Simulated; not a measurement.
CuSe4 at 6 levels of theory: results, times and hardware

CuSe4 has 5 atoms, and is taken here as neutral and with spin multiplicity 2. A run at the MP2/def2-TZVP level (237 basis functions) finished in 41 s, on 4 threads of an Arm Neoverse V2, building on an earlier run.

Neighbour distances: Se–Se 2.33 to 2.42 Å, Cu–Se 2.28 Å. Single points, run with an electronic-structure code. Settings: def2-TZVP (237 functions); unrestricted; no search from other starts; started from an earlier run. Each run used 4 threads of an Arm Neoverse V2.

Method     Energy (hartree)  Correlation energy (hartree)  Dipole (D)  Wall time  Notes
BLYP-D4    −11247.15119      –                             –           8.5 s
PBE-D4     −11245.21681      –                             0.29        8.5 s      also forces
B97M-V     −11244.76266      –                             –           32 s
r²SCAN-D4  −11246.81918      –                             –           19 s
PBE0-D4    −11245.49280      –                             –           26 s
MP2        −11239.89296      −1.50880                      –           41 s       45 frozen orbitals

No ratio to PBE-D4 is drawn for the higher levels, since the runs differ in settings.

The MP2 run was launched with:
    dft run in.yaml --threads 4 --pin off --events-out ev --progress --plain --max-ram 4787MiB

Each time is the wall time of a single run on a shared host, where other jobs can slow it. The times of the program are those of a development build of December 2026. Results belong to these settings; their convergence is not shown here.
